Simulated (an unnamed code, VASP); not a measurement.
# How long does r²SCAN take for K2LiBr3?

The system is a crystal of composition K2LiBr3. A relaxation of cell and atoms at the r²SCAN+rVV10 level (6 atoms, 4×4×6 k mesh) took 78 s in the unnamed code, on 2 threads of an AMD EPYC 7R13 (Zen 3).

Starting cell: 6 atoms, space group Cmmm, edges of 7.945, 7.945 and 4.315 Å, angles of 90°, 90° and 133.5°, 32.94 Å³ per atom. Relaxation of cell and atoms, computed with the unnamed code. Settings: plane waves to 500 eV with PAW; a 4×4×6 k mesh; no spin polarisation. r²SCAN+rVV10 took 78 s on 2 threads of an AMD EPYC 7R13 (Zen 3). Result: relaxed volume 32.97 Å³/atom, gap 4.42 eV.

Another cell: 12 atoms, space group P-1, edges of 7.764, 7.893 and 8.876 Å, angles of 68.8°, 110.4° and 131°, 31.48 Å³ per atom. Single point with forces and stress, computed with VASP 6.6.1. Settings: plane waves to 750 eV with PAW (Br, K_sv, Li_sv); a 4×4×2 k mesh; no spin polarisation; PBEsol. Result: gap 4.11 eV, pressure 0.0 GPa, largest force 0.009 eV/Å.

The r²SCAN+rVV10 run was launched with `dft run input.yaml --threads 2 --pin off --max-ram 29491MiB --backend cpu --events-out ev --progress --plain --runs-dir out`.

Each time is the wall time of a single run on a shared host, where other jobs can slow it. The unnamed code was a development build of December 2026, and later builds may differ in speed. Gaps are read on the k mesh, which can miss the band edges. Results belong to these settings; their convergence is not shown here.
